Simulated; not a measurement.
# C10H14Cl2CrO4 at 8 levels of theory: results, times and hardware

C10H14Cl2CrO4 has 31 atoms, and is taken here with a charge of −2 and with spin multiplicity 1. A run at the MP2/def2-SVP level (333 basis functions) needed 8.0 s, on one NVIDIA H100 GPU and 2 threads of an AMD EPYC 7R13 (Zen 3), building on an earlier run. Every run below took under a minute.

Neighbour distances include: Cr–Cl 2.41 Å, Cr–O 1.95 Å, C–O 1.27 Å, C–C 1.41 to 1.52 Å. Single points, run with an electronic-structure code. Settings: no search from other starts. Each one ran with one NVIDIA H100 GPU and 2 threads of an AMD EPYC 7R13 (Zen 3).

| Method | Basis | Energy (hartree) | Correlation energy (hartree) | HOMO–LUMO gap (eV) | Wall time | Notes |
| --- | --- | --- | --- | --- | --- | --- |
| PBE-D4 | def2-TZVP (637 functions) | −2654.35600 | – | – | 4.7 s | density fitting; started from an earlier run |
| revPBE-D4 | def2-TZVP (637 functions) | −2655.37151 | – | – | 5.5 s | density fitting; started from an earlier run |
| r²SCAN-D4 | def2-TZVP (637 functions) | −2655.29341 | – | – | 6.0 s | density fitting; started from an earlier run |
| HF | 6-31G (207 functions) | −2648.20808 | – | 10.05 | 2.3 s |  |
| HSE06-D4 | def2-TZVP (637 functions) | −2654.36942 | – | 1.89 | 7.0 s | density fitting; started from an earlier run |
| PBE0-D4 | def2-TZVP (637 functions) | −2654.43056 | – | 2.64 | 6.5 s | density fitting; started from an earlier run |
| ωB97M-V | def2-TZVP (637 functions) | −2655.34496 | – | 6.69 | 14 s | density fitting; started from an earlier run |
| MP2 | def2-SVP (333 functions) | −2650.32293 | −2.65107 | – | 8.0 s | 29 frozen orbitals; started from an earlier run |

No ratio to PBE-D4/def2-TZVP is drawn for the higher levels, because of different settings or a start from an earlier run. The highest filled level lies above zero in at least one run, where the extra charge is then held only by the finite basis.

The MP2/def2-SVP run was launched with `dft run in.yaml --threads 2 --pin off --events-out ev --progress --plain --max-ram 22528MiB --backend cuda --devices 0, --max-vram 18GiB`.

Times are wall-clock times, each measured once on a host shared with other jobs, which makes it rough. Other jobs may have used the GPU too. The times of the program are those of a development build of December 2026. The results hold for the settings shown, and need not be converged.
